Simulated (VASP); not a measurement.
# Timings for CoSnO3: PBE and r²SCAN

The system is a crystal of composition CoSnO3. A run at the r²SCAN+U level (10 atoms, 4×6×4 k mesh) needed 17 min in VASP, with 4 MPI ranks on an Intel Xeon Platinum 8488C (Sapphire Rapids).

Starting cell: 5 atoms, space group Pm-3m, edges of 3.834 Å, angles of 90°, 11.27 Å³ per atom. Relaxation of cell and atoms, run with VASP 6.6.1. Further output: populations. Settings: plane waves to 600 eV with PAW (Co, O, Sn_d); a 4×4×4 k mesh; spin-polarised. PBE took 50 s with 1 MPI rank on an Intel Xeon 6975P-C (Granite Rapids). Result: relaxed volume 10.83 Å³/atom, no gap, net moment 1.54 μB.

Another cell: 10 atoms, space group Pm-3m, edges of 5.415, 3.829 and 5.415 Å, angles of 90°, 11.23 Å³ per atom. Single point with populations, computed with VASP 6.6.1. Settings: plane waves to 660 eV with PAW (Co, O, Sn_d); a 4×6×4 k mesh; spin-polarised; symmetry off. r²SCAN+U (U = 1.26 eV on Co) took 17 min with 4 MPI ranks on an Intel Xeon Platinum 8488C (Sapphire Rapids). Result: no gap, pressure −5.4 GPa.

The time of r²SCAN+U includes a first step with PBE, which took 9.2 min.

Each step of the r²SCAN+U run was launched with `mpirun -np 4 vasp_std > vasp.out`.

Times are wall-clock times, each measured once on a shared host, where other jobs can slow it. The results hold for the settings shown, and need not be converged.
